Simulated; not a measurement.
# The cost of calculations on NaVN2

The system is a crystal of composition NaVN2. A run at the HSE06 level (16 atoms, 4×4×2 k mesh) finished in 2.0 min, on one NVIDIA H100 GPU and 2 threads of an AMD EPYC 7R13 (Zen 3). Every run below took under five minutes.

Cell: 16 atoms, space group Cmce, edges of 6.561, 6.561 and 6.805 Å, angles of 90°, 90° and 127.5°, 14.53 Å³ per atom. Single points with forces, stress and bands on a path, computed with an electronic-structure code. Settings: no spin polarisation. Each run used one NVIDIA H100 GPU and 2 threads of an AMD EPYC 7R13 (Zen 3).
- PBE (plane waves to 420 eV with PAW; 6×6×4 mesh): 5.8 s; gap 0.90 eV, pressure 2.7 GPa, largest force 0.289 eV/Å
- r²SCAN (plane waves to 500 eV with PAW; 6×6×4 mesh): 9.6 s; gap 1.10 eV, pressure 0.0 GPa, largest force 0.006 eV/Å
- HSE06 (plane waves to 420 eV with PAW; 4×4×2 mesh; also fields on a grid): 2.0 min; gap 1.83 eV, pressure −2.0 GPa, largest force 0.586 eV/Å
- PBE0 (plane waves to 420 eV with PAW; 4×4×2 mesh): 1.8 min; gap 2.55 eV, pressure −2.1 GPa, largest force 0.596 eV/Å

No ratio to PBE is drawn for r²SCAN, HSE06 or PBE0, since the runs differ in settings.

Starting cell: 16 atoms, space group Cmce, edges of 6.636, 6.636 and 6.882 Å, angles of 90°, 90° and 127.6°, 15.01 Å³ per atom. Relaxation of cell and atoms, computed with an electronic-structure code. Further output: fields on a grid. Settings: plane waves to 500 eV with PAW; a 4×4×4 k mesh; no spin polarisation. r²SCAN took 21 s on one NVIDIA H100 GPU and 2 threads of an AMD EPYC 7R13 (Zen 3). Result: relaxed volume 14.53 Å³/atom, gap 1.15 eV.

Times are wall-clock times, each measured once on a shared host, where other jobs can slow it. Other jobs may have used the GPU too. The times of the program are those of a development build of December 2026. Gaps are read on the k mesh, which can miss the band edges. The results hold for the settings shown, and need not be converged.
